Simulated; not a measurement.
# C2H6AlCl at 4 levels of theory: results, times and hardware

C2H6AlCl (SMILES C[CH2][AlH][Cl]) has 10 atoms, and is taken here as neutral and with spin multiplicity 1. A run at the CCSD(T)/def2-SVP level (94 basis functions) needed 3.9 s, on 2 threads of an Arm Neoverse V1. Every run below took under ten seconds.

Neighbour distances include: Al–Cl 2.12 Å, Al–C 1.96 Å, C–C 1.54 Å, Al–H 1.58 Å. Single points, computed with an electronic-structure code. Each one ran with 2 threads of an Arm Neoverse V1.

| Method | Basis | Energy (hartree) | Correlation energy (hartree) | HOMO–LUMO gap (eV) | Dipole (D) | Wall time | Notes |
| --- | --- | --- | --- | --- | --- | --- | --- |
| PBE0 | def2-TZVPD (217 functions) | −782.20225 | – | 6.67 | 2.04 | 7.8 s | also forces |
| MP2 | def2-TZVPP (230 functions) | −781.39066 | −0.62137 | – | – | 4.5 s | 12 frozen orbitals |
| CCSD(T) | def2-SVP (94 functions) | −780.99222 | −0.55039 | – | – | 3.9 s | 12 frozen orbitals |

No ratio to PBE0/def2-TZVPD is drawn for MP2/def2-TZVPP or CCSD(T)/def2-SVP, since the runs differ in settings.

Another geometry was used too. Neighbour distances include: Al–Cl 2.02 Å, Al–C 2.01 Å, C–C 1.54 Å, Al–H 1.54 Å. Single point, computed with an electronic-structure code. Settings: def2-SVP (94 functions); no search from other starts. r²SCAN-D4 took 1.8 s on 2 threads of an Arm Neoverse V1. Result: energy −782.12617 hartree.

The CCSD(T)/def2-SVP run was launched with `dft run input.yaml --threads 2 --pin off --max-ram 4350MiB --events-out events.jsonl --progress --plain --runs-dir runs`.

Each time is the wall time of a single run on a host shared with other jobs, which makes it rough. The program was a development build of December 2026, and later builds may differ in speed. Unless noted, its times include a search for a lower state from other starts. Results belong to these settings; their convergence is not shown here.
